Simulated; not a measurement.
# How long does HSE06 take for ZnSi71N96?

The system is a supercell of composition ZnSi71N96 with a charge of −1 per cell. A run at the HSE06 level (168 atoms, 1×1×1 shifted k mesh) finished in 3.9 min, on one NVIDIA GB300 GPU and 8 threads of an Arm Neoverse V2. Every run below took under five minutes.

Cell: 168 atoms, edges of 15.249, 15.249 and 8.731 Å, angles of 90°, 90° and 120°, 10.47 Å³ per atom. Single point with forces, populations and analysis of states, run with an electronic-structure code. Settings: plane waves to 420 eV with PAW; a 1×1×1 shifted k mesh; spin-polarised; symmetry off. HSE06 took 3.9 min on one NVIDIA GB300 GPU and 8 threads of an Arm Neoverse V2. Result: gap 0.79 eV, largest force 1.668 eV/Å, net moment 1.00 μB.

The forces show that the atoms are well away from equilibrium.

Starting cell: 168 atoms, edges of 15.249, 15.249 and 8.731 Å, angles of 90°, 90° and 120°, 10.47 Å³ per atom. Its atoms' positions may differ from those above. Relaxation of the atoms, run with an electronic-structure code. Further output: populations. Settings: plane waves to 420 eV with PAW; a 1×1×1 shifted k mesh; spin-polarised; symmetry off. PBEsol took 31 s on one NVIDIA GB300 GPU and 8 threads of an Arm Neoverse V2. Result: gap 0.06 eV, net moment 1.00 μB.

The HSE06 run was launched with `dft run in.yaml --threads 8 --pin off --max-ram 118750MiB --runs-dir r --events-out ev --progress --plain --backend cuda --devices 0,`.

Each time is the wall time of a single run on a host shared with other jobs, which makes it rough. Other jobs may have used the GPU too. The program was a development build of December 2026, and later builds may differ in speed. With spin, its times can include a search for a lower state. Gaps lie between the cell's highest filled and lowest empty level on the k mesh. The 1×1×1 mesh is coarse, and a denser one would cost more. Results belong to these settings; their convergence is not shown here.
